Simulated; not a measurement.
What PBE and HSE06 cost for Si22SbO48

The system is a supercell of composition Si22SbO48. A run at the HSE06 level (71 atoms, 1×1×1 shifted k mesh) finished in 28 s, on one NVIDIA GB200 GPU and 8 threads of an Arm Neoverse V2.

Cell: 71 atoms, edges of 9.902, 9.902 and 10.886 Å, angles of 90°, 90° and 120°, 13.02 Å³ per atom. Single points with forces, populations and analysis of states, run with an electronic-structure code. Settings: a 1×1×1 shifted k mesh; spin-polarised; symmetry off; total moment held.

Method  Basis        Gap (eV)  Largest force (eV/Å)  Net moment (μB)  Wall time  Hardware
PBE     PAW, 420 eV  0.51      0.231                 1.00             11 s       1 × NVIDIA H100 + 4 threads, AMD EPYC 7R13 (Zen 3)
r²SCAN  PAW, 500 eV  1.14      1.100                 1.00             5.8 s      1 × NVIDIA GB200 + 8 threads, Arm Neoverse V2
HSE06   PAW, 420 eV  2.50      1.721                 1.00             28 s       1 × NVIDIA GB200 + 8 threads, Arm Neoverse V2

No ratio to PBE is drawn for r²SCAN or HSE06, since the runs differ in hardware or settings.

The HSE06 run was launched with:
    dft run in.yaml --threads 8 --pin off --max-ram 118750MiB --runs-dir r --events-out ev --progress --plain --backend cuda --devices 0, --max-vram 170GiB

Each time is the wall time of a single run on a shared host, where other jobs can slow it. Other jobs may have used the GPU too. The program was a development build of December 2026, and later builds may differ in speed. With spin, its times can include a search for a lower state. Gaps lie between the cell's highest filled and lowest empty level on the k mesh. The 1×1×1 mesh is coarse, and a denser one would cost more. Some runs may not have reached the lowest state. The results hold for the settings shown, and need not be converged.
